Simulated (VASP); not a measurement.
# Sb7S: results and run times by method

The system is a crystal of composition Sb7S. A run at the r²SCAN level (8 atoms, 6×6×6 k mesh) needed 5.6 min in VASP, with 1 MPI rank on an Intel Xeon.

Cell: 8 atoms, space group Pm-3m, edges of 6.138 Å, angles of 90°, 28.90 Å³ per atom. Single points, computed with VASP 6.6.1. Settings: a 6×6×6 k mesh; no spin polarisation.

| Method | Basis | Gap (eV) | Pressure (GPa) | Wall time | Hardware |
| --- | --- | --- | --- | --- | --- |
| PBE | PAW (S, Sb), 520 eV | none | −0.1 | 2.6 min | 1 MPI rank, AMD EPYC (Zen 4) |
| r²SCAN | PAW (S, Sb), 550 eV | none | −1.2 | 5.6 min | 1 MPI rank, Intel Xeon |

No ratio is drawn from the two times, since the runs differ in hardware and settings. The time of r²SCAN includes a first step with PBE, which took 89 s.

Each step of the r²SCAN run was launched with `mpirun -np 1 vasp_std > vasp.out`.

Each time is the wall time of a single run on a shared host, where other jobs can slow it. Results belong to these settings; their convergence is not shown here.
